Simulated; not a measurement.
# The cost of calculations on C2H7GaSi

C2H7GaSi (SMILES C=C[SiH2][GaH2]) has 11 atoms, and is taken here as neutral and with spin multiplicity 1. A run at the CCSD(T)/def2-TZVPP level (250 basis functions) finished in 90 s, on 4 threads of an Intel Xeon Platinum 8259CL (Cascade Lake). Every run below took under five minutes.

Neighbour distances include: Ga–Si 2.41 Å, Si–C 1.87 Å, C–C 1.33 Å, Ga–H 1.57 to 1.58 Å. Single points, run with an electronic-structure code. Each one ran with 4 threads of an Intel Xeon Platinum 8259CL (Cascade Lake).

| Method | Basis | Energy (hartree) | Correlation energy (hartree) | HOMO–LUMO gap (eV) | Dipole (D) | Wall time | Notes |
| --- | --- | --- | --- | --- | --- | --- | --- |
| BLYP-D4 | def2-TZVPP (250 functions) | −2294.80067 | – | 3.47 | – | 2.1 s |  |
| revPBE-D4 | def2-TZVPP (250 functions) | −2294.56308 | – | 3.62 | – | 2.0 s |  |
| B97M-V | def2-TZVPP (250 functions) | −2294.32646 | – | 3.89 | – | 7.5 s |  |
| r²SCAN-D4 | def2-TZVPP (250 functions) | −2294.67381 | – | 4.01 | 0.82 | 4.3 s | also forces |
| HSE06-D4 | def2-TZVPP (250 functions) | −2294.27819 | – | 4.65 | – | 3.7 s |  |
| PBE0-D4 | def2-TZVPP (250 functions) | −2294.29124 | – | 5.41 | – | 3.2 s |  |
| r²SCANh-D4 | def2-TZVPP (250 functions) | −2294.65845 | – | 4.68 | – | 4.8 s |  |
| B2PLYP | def2-TZVPP (250 functions) | −2294.19639 | – | – | – | 5.5 s | 16 frozen orbitals |
| MP2 | def2-QZVPP (483 functions) | −2293.00295 | −0.95801 | – | – | 24 s | 16 frozen orbitals |
| RPA@PBE | def2-TZVPP (250 functions) | −2293.09974 | −1.17340 | – | – | 5.5 s | 16 frozen orbitals |
| CCSD(T) | def2-TZVPP (250 functions) | −2292.74827 | −0.75628 | – | – | 90 s | 16 frozen orbitals |

At the same numerical settings on the same kind of machine, B2PLYP/def2-TZVPP took about 2.7 times as long as BLYP-D4/def2-TZVPP, RPA@PBE/def2-TZVPP about 2.7 times and CCSD(T)/def2-TZVPP about 43 times. No ratio to BLYP-D4/def2-TZVPP is drawn for r²SCAN-D4/def2-TZVPP or MP2/def2-QZVPP, since the runs differ in settings.

The CCSD(T)/def2-TZVPP run was launched with `dft run in.yaml --threads 4 --pin off --events-out ev --progress --plain --max-ram 10444MiB`.

Times are wall-clock times, each measured once on a host shared with other jobs, which makes it rough. The program was a development build of December 2026, and later builds may differ in speed. Unless noted, its times include a search for a lower state from other starts. The results hold for the settings shown, and need not be converged.
